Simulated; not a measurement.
# Timings for C4H8F2Se: r²SCAN, CCSD(T) and more

C4H8F2Se (SMILES CCC(F)(F)C[SeH]) has 15 atoms, and is taken here as neutral and with spin multiplicity 1. A run at the CCSD(T)/def2-SVP level (156 basis functions) needed 34 s, on 4 threads of an Intel Xeon Platinum 8375C (Ice Lake). Every run below took under a minute.

Neighbour distances include: C–Se 1.96 Å, C–F 1.37 to 1.38 Å, C–C 1.51 to 1.52 Å, Se–H 1.47 Å. Single points, run with an electronic-structure code. Each run used 4 threads of an Intel Xeon Platinum 8375C (Ice Lake).

| Method | Basis | Energy (hartree) | Correlation energy (hartree) | HOMO–LUMO gap (eV) | Dipole (D) | Wall time | Notes |
| --- | --- | --- | --- | --- | --- | --- | --- |
| PBE0 | def2-SVPD (231 functions) | −2757.29636 | – | 6.61 | 1.32 | 5.4 s | also forces |
| MP2 | def2-TZVPP (346 functions) | −2756.46713 | −1.46097 | – | – | 7.5 s | 15 frozen orbitals |
| CCSD(T) | def2-SVP (156 functions) | −2755.54662 | −1.25822 | – | – | 34 s | 15 frozen orbitals |

No ratio to PBE0/def2-SVPD is drawn for MP2/def2-TZVPP or CCSD(T)/def2-SVP, since the runs differ in settings.

Another geometry was used too. Neighbour distances include: C–Se 1.96 Å, C–F 1.37 Å, C–C 1.52 Å, Se–H 1.44 Å. Single point, computed with an electronic-structure code. Settings: def2-SVP (156 functions); no search from other starts. r²SCAN-D4 took 1.4 s on 4 threads of an Intel Xeon Platinum 8375C (Ice Lake). Result: energy −2757.74485 hartree.

The CCSD(T)/def2-SVP run was launched with `dft run input.yaml --threads 4 --pin off --max-ram 7830MiB --events-out events.jsonl --progress --plain --runs-dir runs`.

Times are wall-clock times, each measured once on a shared host, where other jobs can slow it. The program was a development build of December 2026, and later builds may differ in speed. Unless noted, its times include a search for a lower state from other starts. The results hold for the settings shown, and need not be converged.
